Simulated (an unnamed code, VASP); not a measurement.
# What PBE and HSE06 cost for SrICl

The system is a slab of composition SrICl. A run at the HSE06 level (3 atoms, 6×6×1 k mesh) finished in 2.6 min in the unnamed code, on 4 threads of an AMD EPYC 7B13 (Zen 3).

Cell: 3 atoms, edges of 4.392, 4.392 and 31.704 Å, angles of 90°, 90° and 120°. Single points with forces, stress and bands on a path, run with the unnamed code. Settings: a 6×6×1 k mesh; no spin polarisation. Each run used 4 threads of an AMD EPYC 7B13 (Zen 3).

| Method | Basis | Gap (eV) | Largest force (eV/Å) | Wall time | Notes |
| --- | --- | --- | --- | --- | --- |
| PBE | PAW, 420 eV | 3.58 | 0.038 | 5.5 s |  |
| r²SCAN | PAW, 500 eV | 3.92 | 0.000 | 11 s |  |
| HSE06 | PAW, 420 eV | 4.52 | 0.050 | 2.6 min | also fields on a grid |
| r²SCAN0 | PAW, 500 eV | 5.41 | 0.060 | 3.9 min |  |
| r²SCANh | PAW, 500 eV | 4.51 | 0.024 | 3.6 min |  |

At the same numerical settings on the same kind of machine, r²SCANh took about 21 times as long as r²SCAN. No ratio to r²SCAN is drawn for HSE06, since the runs differ in settings. The gap is 0.94 eV wider with HSE06 than with PBE.

The starting cell is the same as above. Relaxation of the atoms and part of the cell, computed with the unnamed code. Settings: plane waves to 420 eV with PAW; a 6×6×1 k mesh; no spin polarisation. HSE06 took 4.4 min on 4 threads of an AMD EPYC 7B13 (Zen 3). Result: gap 4.55 eV.

Another structure of this composition: 3 atoms, edges of 4.591, 4.591 and 31.156 Å, angles of 90°, 90° and 120°. Single points with forces and stress, computed with VASP 6.6.1. Settings: a 6×6×1 k mesh; no spin polarisation.

| Method | Basis | Gap (eV) | Largest force (eV/Å) | Notes |
| --- | --- | --- | --- | --- |
| PBE | PAW (Cl, I, Sr_sv), 400 eV | 4.39 | 0.074 | also fields on a grid |
| r²SCAN | PAW (Cl, I, Sr_sv), 440 eV | 4.99 | 0.019 |  |
| PBE0 | PAW (Cl, I, Sr_sv), 400 eV | 6.08 | 0.011 |  |

From PBE to PBE0 the gap goes from 4.39 to 6.08 eV.

Another structure of this composition, at the start: 3 atoms, edges of 4.414, 4.414 and 31.704 Å, angles of 90°, 90° and 120°. Relaxations of the atoms and part of the cell, computed with the unnamed code. Settings: a 6×6×1 k mesh; no spin polarisation. Each run used 4 threads of an AMD EPYC 7B13 (Zen 3).

| Method | Basis | Gap (eV) | Wall time |
| --- | --- | --- | --- |
| PBEsol | PAW, 420 eV | 3.42 | 12 s |
| r²SCAN | PAW, 500 eV | 3.92 | 35 s |

No cost ratio is given, since the runs differ in settings.

The HSE06 (single point) run was launched with `dft run input.yaml --threads 4 --pin off --max-ram 5529MiB --backend cpu --events-out ev --progress --plain --runs-dir out`.

Each time is the wall time of a single run on a shared host, where other jobs can slow it. The unnamed code was a development build of December 2026, and later builds may differ in speed. Gaps lie between the cell's highest filled and lowest empty level on the k mesh. Results belong to these settings; their convergence is not shown here.
